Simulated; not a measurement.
# ZnS7: results and run times by method

The system is a crystal of composition ZnS7. A run at the r²SCAN level (8 atoms, 6×6×4 k mesh) needed 1.7 min, on 1 thread of an Arm Neoverse V2. Every run below took under five minutes.

Cell: 8 atoms, space group P2, edges of 4.508, 5.421 and 11.506 Å, angles of 90°, 95.9° and 90°, 34.97 Å³ per atom. Single points with forces and stress, computed with an electronic-structure code. Settings: no spin polarisation. Each one ran with 1 thread of an Arm Neoverse V2.
- PBE (plane waves to 420 eV with PAW; 4×4×1 mesh): 9.0 s; gap 1.82 eV, pressure 0.0 GPa, largest force 0.039 eV/Å
- r²SCAN (plane waves to 500 eV with PAW; 6×6×4 mesh): 1.7 min; gap 2.10 eV, pressure −1.1 GPa, largest force 0.227 eV/Å

No ratio is drawn from the two times, since the runs differ in settings.

The r²SCAN run was launched with `dft run input.yaml --threads 1 --pin off --max-ram 2560MiB --backend cpu --events-out ev --progress --plain --runs-dir out`.

Each time is the wall time of a single run on a shared host, where other jobs can slow it. The program was a development build of December 2026, and later builds may differ in speed. Gaps are read on the k mesh, which can miss the band edges. The results hold for the settings shown, and need not be converged.
